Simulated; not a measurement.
# Timings for Ca32TeF63: r²SCAN and HSE06

The system is a supercell of composition Ca32TeF63 with a charge of −1 per cell. A run at the HSE06 level (96 atoms, 1×1×1 shifted k mesh) finished in 32 s, on one NVIDIA GB200 GPU and 8 threads of an Arm Neoverse V2. Every run below took under a minute.

Cell: 96 atoms, edges of 10.843 Å, angles of 90°, 13.28 Å³ per atom. Single points with forces, populations and analysis of states, run with an electronic-structure code. Settings: a 1×1×1 shifted k mesh; no spin polarisation; symmetry off. Each run used one NVIDIA GB200 GPU and 8 threads of an Arm Neoverse V2.

| Method | Basis | Gap (eV) | Largest force (eV/Å) | Wall time |
| --- | --- | --- | --- | --- |
| r²SCAN | PAW, 500 eV | 4.79 | 0.092 | 4.9 s |
| HSE06 | PAW, 420 eV | 5.51 | 0.030 | 32 s |

No ratio is drawn from the two times, since the runs differ in settings.

The HSE06 run was launched with `dft run in.yaml --threads 8 --pin off --max-ram 118750MiB --runs-dir r --events-out ev --progress --plain --backend cuda --devices 0, --max-vram 170GiB`.

Times are wall-clock times, each measured once on a shared host, where other jobs can slow it. Other jobs may have used the GPU too. The times of the program are those of a development build of December 2026. Gaps lie between the cell's highest filled and lowest empty level on the k mesh. Results belong to these settings; their convergence is not shown here.
